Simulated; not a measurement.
Timings for BaSi23O48: PBEsol and HSE06

The system is a supercell of composition BaSi23O48 with a charge of −1 per cell. A relaxation of the atoms at the HSE06 level (72 atoms, 1×1×1 shifted k mesh) needed 82 s, on one NVIDIA GB200 GPU and 8 threads of an Arm Neoverse V2. Every run below took under five minutes.

Starting cell: 72 atoms, edges of 9.902, 9.902 and 10.886 Å, angles of 90°, 90° and 120°, 12.84 Å³ per atom. Relaxation of the atoms, run with an electronic-structure code. Further output: populations and analysis of states. Settings: plane waves to 420 eV with PAW; a 1×1×1 shifted k mesh; spin-polarised; symmetry off. HSE06 took 82 s on one NVIDIA GB200 GPU and 8 threads of an Arm Neoverse V2. Result: gap 1.19 eV, net moment 1.00 μB.

Starting cell: 72 atoms, edges of 9.902, 9.902 and 10.886 Å, angles of 90°, 90° and 120°, 12.84 Å³ per atom. Its atoms' positions may differ from those above. Relaxation of the atoms, computed with an electronic-structure code. Further output: populations. Settings: plane waves to 420 eV with PAW; a 1×1×1 shifted k mesh; spin-polarised; symmetry off. PBEsol took 13 s on one NVIDIA GB200 GPU and 8 threads of an Arm Neoverse V2. Result: gap 0.10 eV, net moment 1.00 μB.

The HSE06 run was launched with:
    dft run in.yaml --threads 8 --pin off --max-ram 118750MiB --runs-dir r --events-out ev --progress --plain --backend cuda --devices 0, --max-vram 170GiB

Each time is the wall time of a single run on a host shared with other jobs, which makes it rough. Other jobs may have used the GPU too. The program was a development build of December 2026, and later builds may differ in speed. With spin, its times can include a search for a lower state. Gaps lie between the cell's highest filled and lowest empty level on the k mesh. The 1×1×1 mesh is coarse, and a denser one would cost more. The results hold for the settings shown, and need not be converged.
